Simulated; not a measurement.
# LiLaTe2: results and run times by method

The system is a crystal of composition LiLaTe2. A run at the r²SCAN level (8 atoms, 6×4×4 k mesh) finished in 37 s, on 2 threads of an Arm Neoverse V2.

Cell: 8 atoms, space group Pmmn, edges of 4.566, 6.387 and 8.957 Å, angles of 90°, 32.66 Å³ per atom. Single points with forces, stress and bands on a path, run with an electronic-structure code. Settings: a 6×4×4 k mesh; no spin polarisation. Each one ran with 2 threads of an Arm Neoverse V2.
- PBE (plane waves to 420 eV with PAW): 16 s; gap 1.38 eV, pressure −0.1 GPa, largest force 0.050 eV/Å
- r²SCAN (plane waves to 500 eV with PAW): 37 s; gap 1.69 eV, pressure 0.0 GPa, largest force 0.003 eV/Å

No ratio is drawn from the two times, since the runs differ in settings.

Starting cell: 8 atoms, space group Pmmn, edges of 4.486, 6.296 and 8.706 Å, angles of 90°, 30.73 Å³ per atom. Relaxation of cell and atoms, run with an electronic-structure code. Further output: fields on a grid. Settings: plane waves to 500 eV with PAW; a 6×4×4 k mesh; no spin polarisation. r²SCAN+rVV10 took 2.6 min on 4 threads of an Arm Neoverse V1. Result: relaxed volume 31.85 Å³/atom, gap 1.60 eV.

The r²SCAN run was launched with `dft run input.yaml --threads 2 --pin off --max-ram 3686MiB --backend cpu --events-out ev --progress --plain --runs-dir out`.

Times are wall-clock times, each measured once on a host shared with other jobs, which makes it rough. The times of the program are those of a development build of December 2026. Gaps are read on the k mesh, which can miss the band edges. Results belong to these settings; their convergence is not shown here.
